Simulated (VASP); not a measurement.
# The cost of calculations on Nb

The system is a crystal of composition Nb. A relaxation of cell and atoms at the r²SCAN level (3 atoms, 6×6×6 k mesh) took 18 min in VASP, with 1 MPI rank on an AMD EPYC (Zen 5).

Starting cell: 3 atoms, space group P6/mmm, edges of 4.931, 4.931 and 3.023 Å, angles of 90°, 90° and 120°, 21.21 Å³ per atom. Relaxations of cell and atoms, run with VASP 6.6.1. Settings: a 6×6×6 k mesh; no spin polarisation.
- PBE (plane waves to 600 eV with PAW (Nb_sv)): 5.5 min with 1 MPI rank on an Intel Xeon Platinum 8375C (Ice Lake); relaxed volume 18.50 Å³/atom, no gap
- PBEsol (plane waves to 500 eV with PAW (Nb_sv)): 2.2 min with 1 MPI rank on an Intel Xeon 6975P-C (Granite Rapids); relaxed volume 17.84 Å³/atom, no gap
- r²SCAN (plane waves to 550 eV with PAW (Nb_sv)): 18 min with 1 MPI rank on an AMD EPYC (Zen 5); relaxed volume 18.45 Å³/atom, no gap

No ratio to PBE is drawn for r²SCAN, since the runs differ in hardware and settings. The time of r²SCAN includes a first relaxation with PBE, which took 3.0 min.

Each step of the r²SCAN run was launched with `mpirun -np 1 vasp_std > vasp.out`.

Times are wall-clock times, each measured once on a shared host, where other jobs can slow it. Results belong to these settings; their convergence is not shown here.
